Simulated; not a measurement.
# How long does CCSD(T) take for CH4NZn?

CH4NZn has 7 atoms, and is taken here with a charge of +1 and with spin multiplicity 1. A run at the CCSD(T)/def2-TZVP level (134 basis functions) took 2.2 min, on 1 thread of an AMD EPYC (Zen 3).

Neighbour distances: Zn–C 2.44 Å, C–N 1.32 Å, N–H 1.02 Å, C–H 1.09 Å. Single points, computed with an electronic-structure code. Hardware for each run: 1 thread of an AMD EPYC (Zen 3).

| Method | Basis | Energy (hartree) | Correlation energy (hartree) | HOMO–LUMO gap (eV) | Wall time | Notes |
| --- | --- | --- | --- | --- | --- | --- |
| PBE0 | def2-TZVPD (161 functions) | −1874.05523 | – | 3.95 | 15 s | also forces |
| CCSD(T) | def2-TZVP (134 functions) | −1873.21365 | −0.99615 | – | 2.2 min | 7 frozen orbitals |

No cost ratio is given, since the runs differ in settings.

Another geometry was used too. Neighbour distances: Zn–C 2.27 Å, C–N 1.32 Å, N–H 1.01 Å, C–H 1.09 Å. Single point, run with an electronic-structure code. Settings: def2-SVP (79 functions); no search from other starts. r²SCAN-D4 took 6.3 s on 1 thread of an AMD EPYC (Zen 3). Result: energy −1873.97617 hartree, HOMO–LUMO gap 2.64 eV.

The CCSD(T)/def2-TZVP run was launched with `dft run input.yaml --threads 1 --pin off --max-ram 2610MiB --events-out events.jsonl --progress --plain --runs-dir runs`.

Times are wall-clock times, each measured once on a host shared with other jobs, which makes it rough. The times of the program are those of a development build of December 2026. Unless noted, its times include a search for a lower state from other starts. The results hold for the settings shown, and need not be converged.
